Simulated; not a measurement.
# How long does CCSD(T) take for CH5LiSi?

CH5LiSi (SMILES [Li][SiH2]C) has 8 atoms, and is taken here as neutral and with spin multiplicity 1. A run at the CCSD(T)/def2-TZVPP level (162 basis functions) finished in 5.1 min, on 2 threads of an AMD EPYC. Every run below took under ten minutes.

Neighbour distances: Si–C 1.87 Å, Li–Si 2.52 Å, Si–H 1.44 to 1.58 Å, C–H 1.11 to 1.18 Å. The geometry need not be a minimum. Single points with forces, run with an electronic-structure code. Settings: def2-TZVPP (162 functions). Each run used 2 threads of an AMD EPYC.
- PBE-D4: 7.0 s; energy −337.88098 hartree, dipole 6.65 D
- r²SCAN-D4: 9.0 s; energy −338.05401 hartree, dipole 7.05 D
- PBE0-D4: 8.6 s; energy −337.92225 hartree, HOMO–LUMO gap 3.53 eV, dipole 6.93 D
- ωB97M-V: 24 s; energy −338.04740 hartree, dipole 7.00 D
- CCSD(T) (6 frozen orbitals): 5.1 min; energy −337.55685 hartree, correlation energy −0.41411 hartree

On like hardware and at like settings, r²SCAN-D4 took about 1.3 times as long as PBE-D4, ωB97M-V about 3.4 times and CCSD(T) about 43 times.

The CCSD(T) run was launched with `dft run in.yaml --threads 2 --pin off --events-out ev --progress --plain --max-ram 3481MiB`.

Times are wall-clock times, each measured once on a shared host, where other jobs can slow it. The times of the program are those of a development build of December 2026. Unless noted, its times include a search for a lower state from other starts. Results belong to these settings; their convergence is not shown here.
